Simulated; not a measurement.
# CH2BeCl at 2 levels of theory: results, times and hardware

CH2BeCl (SMILES [BeH]<-[Cl][CH]) has 5 atoms, and is taken here as neutral and with spin multiplicity 2. A run at the r²SCAN-D4/def2-SVP level (51 basis functions) finished in 1.6 s, on 1 thread of an Arm Neoverse V2. Every run below took under ten seconds.

Neighbour distances: C–Cl 1.72 Å, Be–Cl 1.76 Å, C–H 1.12 Å, Be–H 1.26 Å. Single points, computed with an electronic-structure code. Settings: unrestricted. Each run used 1 thread of an Arm Neoverse V2.

| Method | Basis | Energy (hartree) | Wall time | Notes |
| --- | --- | --- | --- | --- |
| r²SCAN-D4 | def2-SVP (51 functions) | −513.78648 | 1.6 s | no search from other starts |
| HF | STO-3G (21 functions) | −507.33529 | 0.12 s |  |

No ratio is drawn from the two times, since the runs differ in settings.

The r²SCAN-D4/def2-SVP run was launched with `dft run input.yaml --threads 1 --pin off --max-ram 2610MiB --events-out events.jsonl --progress --plain --runs-dir runs`.

Each time is the wall time of a single run on a host shared with other jobs, which makes it rough. The times of the program are those of a development build of December 2026. Unless noted, its times include a search for a lower state from other starts. Results belong to these settings; their convergence is not shown here.
